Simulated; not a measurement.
# Timings for NaLiCl: r²SCAN and PBE0

NaLiCl has 3 atoms, and is taken here with a charge of +1 and with spin multiplicity 1. A run at the PBE0-D4/def2-SVPD level (57 basis functions) took 1.6 s, on 1 thread of an Intel Xeon Platinum 8488C (Sapphire Rapids).

Neighbour distances: Na–Cl 2.79 Å, Li–Cl 2.19 Å. Single point with forces, computed with an electronic-structure code. Settings: def2-SVPD (57 functions). PBE0-D4 took 1.6 s on 1 thread of an Intel Xeon Platinum 8488C (Sapphire Rapids). Result: energy −629.46758 hartree.

Another geometry was used too. Neighbour distances: Na–Cl 3.09 Å, Li–Cl 1.84 Å. Single point with forces, computed with an electronic-structure code. Settings: def2-TZVPD (98 functions). r²SCAN-D4 took 2.0 s on 1 thread of an Intel Xeon Platinum 8581C (Emerald Rapids). Result: energy −629.86963 hartree.

The PBE0-D4/def2-SVPD run was launched with `dft run input.yaml --threads 1 --pin off --max-ram 2560MiB --backend cpu --events-out ev --progress --plain --runs-dir out`.

Each time is the wall time of a single run on a host shared with other jobs, which makes it rough. The times of the program are those of a development build of December 2026. Unless noted, its times include a search for a lower state from other starts. Results belong to these settings; their convergence is not shown here.
